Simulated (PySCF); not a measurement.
# C4H4KSe at 4 levels of theory: results, times and hardware

C4H4KSe has 10 atoms, and is taken here with a charge of +1 and with spin multiplicity 1. A run at the PBE0-D3(BJ)/def2-TZVP level (229 basis functions) needed 25 s in PySCF, on 1 thread of an Arm Neoverse N1. Every run below took under a minute.

Neighbour distances include: K–Se 3.41 Å, C–Se 1.86 Å, K–C 3.17 to 3.23 Å, C–C 1.37 to 1.43 Å. Single points, computed with PySCF 2.14.0 (with in-house routines). Settings: def2-TZVP (229 functions); density fitting. Each run used 1 thread of an Arm Neoverse N1.
- PBE-D3(BJ): 45 s; energy −3155.42491 hartree, HOMO–LUMO gap 4.37 eV
- B97-2: 25 s; energy −3156.83468 hartree, HOMO–LUMO gap 5.94 eV
- LC-ωPBE: 53 s; energy −3155.60102 hartree, HOMO–LUMO gap 10.42 eV
- PBE0-D3(BJ): 25 s; energy −3155.56326 hartree, HOMO–LUMO gap 6.22 eV

With matching settings and hardware, PBE0-D3(BJ) took about 0.55 times as long as PBE-D3(BJ). A ratio under one can come from fewer iterations or a quieter host.

Each time is the wall time of a single run on a host shared with other jobs, which makes it rough. The results hold for the settings shown, and need not be converged.
